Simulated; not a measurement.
# What PBE and HSE06 cost for Ga35N35F

The system is a supercell of composition Ga35N35F with a charge of −1 per cell. A run at the HSE06 level (71 atoms, 1×1×1 shifted k mesh) needed 19 s, on one NVIDIA H100 GPU and 4 threads of an AMD EPYC 7R13 (Zen 3), building on an earlier run. Every run below took under a minute.

Cell: 71 atoms, edges of 9.656, 9.656 and 10.487 Å, angles of 90°, 90° and 120°, 11.93 Å³ per atom. Single points with forces, run with an electronic-structure code. Settings: no spin polarisation. Hardware for each run: one NVIDIA H100 GPU and 4 threads of an AMD EPYC 7R13 (Zen 3).

| Method | Basis | k mesh | Gap (eV) | Largest force (eV/Å) | Wall time | Notes |
| --- | --- | --- | --- | --- | --- | --- |
| PBE | PAW (an earlier set), 420 eV | 2×2×2 shifted | 1.64 | 0.098 | 6.7 s | started from an earlier run; also populations and analysis of states |
| r²SCAN | PAW (an earlier set), 500 eV | 2×2×2 shifted | 2.00 | 0.381 | 3.6 s |  |
| HSE06 | PAW (an earlier set), 420 eV | 1×1×1 shifted | 3.45 | 0.378 | 19 s | started from an earlier run; also populations and analysis of states |

No ratio to PBE is drawn for r²SCAN or HSE06, since the runs differ in settings.

Times are wall-clock times, each measured once on a host shared with other jobs, which makes it rough. Other jobs may have used the GPU too. The times of the program are those of a development build of December 2026. Gaps lie between the cell's highest filled and lowest empty level on the k mesh. The 1×1×1 mesh is coarse, and a denser one would cost more. Results belong to these settings; their convergence is not shown here.
